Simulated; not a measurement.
# Si2OCl2 at 2 levels of theory: results, times and hardware

Si2OCl2 (SMILES O=[Si]=[Si](Cl)Cl) has 5 atoms, and is taken here as neutral and with spin multiplicity 1. A run at the r²SCAN-D4/def2-SVP level (86 basis functions) finished in 2.7 s, on 1 thread of an Intel Xeon Platinum 8259CL (Cascade Lake). Every run below took under ten seconds.

Neighbour distances: Si–Cl 2.06 Å, Si–Si 2.26 Å, Si–O 1.51 Å. Single points, computed with an electronic-structure code. Each run used 1 thread of an Intel Xeon Platinum 8259CL (Cascade Lake).

| Method | Basis | Energy (hartree) | HOMO–LUMO gap (eV) | Wall time | Notes |
| --- | --- | --- | --- | --- | --- |
| r²SCAN-D4 | def2-SVP (86 functions) | −1573.98608 | 2.35 | 2.7 s | no search from other starts |
| HF | STO-3G (41 functions) | −1554.22772 | – | 0.52 s |  |

No cost ratio is given, since the runs differ in settings.

The r²SCAN-D4/def2-SVP run was launched with `dft run input.yaml --threads 1 --pin off --max-ram 2610MiB --events-out events.jsonl --progress --plain --runs-dir runs`.

Each time is the wall time of a single run on a shared host, where other jobs can slow it. The program was a development build of December 2026, and later builds may differ in speed. Unless noted, its times include a search for a lower state from other starts. The results hold for the settings shown, and need not be converged.
